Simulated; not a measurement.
# Timings for PbSb2Te4: PBE, HSE06 and more

The system is a crystal of composition PbSb2Te4. A run at the HSE06 level (7 atoms, 4×4×4 k mesh) took 3.3 min, on 4 threads of an Intel Xeon 6975P-C (Granite Rapids).

Cell: 7 atoms, space group R-3m, edges of 14.346 Å, angles of 17.5°, 33.22 Å³ per atom. Single points with forces, stress and bands on a path, run with an electronic-structure code. Settings: no spin polarisation. Each one ran with 4 threads of an Intel Xeon 6975P-C (Granite Rapids).

| Method | Basis | k mesh | Gap (eV) | Pressure (GPa) | Largest force (eV/Å) | Wall time |
| --- | --- | --- | --- | --- | --- | --- |
| PBE | PAW, 420 eV | 8×8×8 | 0.33 | 1.6 | 0.159 | 9.9 s |
| r²SCAN | PAW, 500 eV | 8×8×8 | 0.51 | 0.9 | 0.026 | 15 s |
| HSE06 | PAW, 420 eV | 4×4×4 | 0.65 | 0.0 | 0.260 | 3.3 min |
| PBE0 | PAW, 420 eV | 4×4×4 | 1.16 | 0.0 | 0.300 | 3.2 min |

No ratio to PBE is drawn for r²SCAN, HSE06 or PBE0, since the runs differ in settings.

Starting cell: 7 atoms, space group R-3m, edges of 13.954 Å, angles of 17.9°, 32.16 Å³ per atom. Relaxation of cell and atoms, computed with an electronic-structure code. Settings: plane waves to 500 eV with PAW; a 6×6×6 k mesh; no spin polarisation. r²SCAN+rVV10 took 61 s on 4 threads of an Intel Xeon 6975P-C (Granite Rapids). Result: relaxed volume 33.22 Å³/atom, gap 0.50 eV.

The HSE06 run was launched with `dft run input.yaml --threads 4 --pin off --max-ram 5529MiB --backend cpu --events-out ev --progress --plain --runs-dir out`.

Each time is the wall time of a single run on a host shared with other jobs, which makes it rough. The times of the program are those of a development build of December 2026. Gaps are read on the k mesh, which can miss the band edges. Results belong to these settings; their convergence is not shown here.
